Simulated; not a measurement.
# What PBE and PBE0 cost for GaHCl3

GaHCl3 has 5 atoms, and is taken here as neutral and with spin multiplicity 2. A geometry optimisation at the PBE0-D4/def2-SVP level (91 basis functions) needed 77 s, on 4 threads of an Arm Neoverse V2. Every run below took under five minutes.

Neighbour distances at the start: Ga–Cl 2.18 Å, Cl–H 1.33 Å. No bond of normal length joins GaCl2 and HCl, which come within 3.44 Å. Geometry optimisation, run with an electronic-structure code. Settings: def2-SVP (91 functions); unrestricted. PBE0-D4 took 77 s on 4 threads of an Arm Neoverse V2. Result: energy −3304.76508 hartree, dipole 2.06 D.

Neighbour distances at the start: Ga–Cl 2.19 Å, Cl–H 1.34 Å. No bond of normal length joins GaCl2 and HCl, which come within 2.77 Å. Geometry optimisation, computed with an electronic-structure code. Settings: def2-SVP (91 functions); unrestricted. PBE took 5.6 s on 2 threads of an Intel Xeon 6975P-C (Granite Rapids). Result: energy −3304.59334 hartree, dipole 0.49 D.

The PBE0-D4 run was launched with `dft run input.yaml --threads 4 --pin off --max-ram 5120MiB --backend cpu --events-out ev --progress --plain --runs-dir out`.

Times are wall-clock times, each measured once on a host shared with other jobs, which makes it rough. The program was a development build of December 2026, and later builds may differ in speed. Unless noted, its times include a search for a lower state from other starts. The results hold for the settings shown, and need not be converged.
